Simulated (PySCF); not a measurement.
How long does r²SCAN take for LaH10O5?

LaH10O5 has 16 atoms, and is taken here with a charge of +3 and with spin multiplicity 1. A run at the r²SCAN level (153 basis functions) took 15 s in PySCF, on 4 threads of an Intel Xeon 6975P-C (Granite Rapids), building on an earlier run.

Neighbour distances: La–O 2.45 to 2.49 Å, O–H 0.99 Å. Single points with forces, run with PySCF 2.14.0. Settings: La lcecp-1-SVP with ECP46, O def2-SVP, H def2-SVP (153 functions); density fitting; started from an earlier run. Each one ran with 4 threads of an Intel Xeon 6975P-C (Granite Rapids).

Method  Energy (hartree)  HOMO–LUMO gap (eV)  Wall time
BLYP    −412.45709        6.06                8.5 s
revPBE  −412.48542        6.08                7.9 s
TPSS    −412.60426        6.35                13 s
r²SCAN  −412.39253        6.73                15 s

No ratio to BLYP is drawn for TPSS or r²SCAN, because of a start from an earlier run.

The r²SCAN run was launched with:
    OMP_NUM_THREADS=4 python run.py

Each time is the wall time of a single run on a shared host, where other jobs can slow it. Results belong to these settings; their convergence is not shown here.
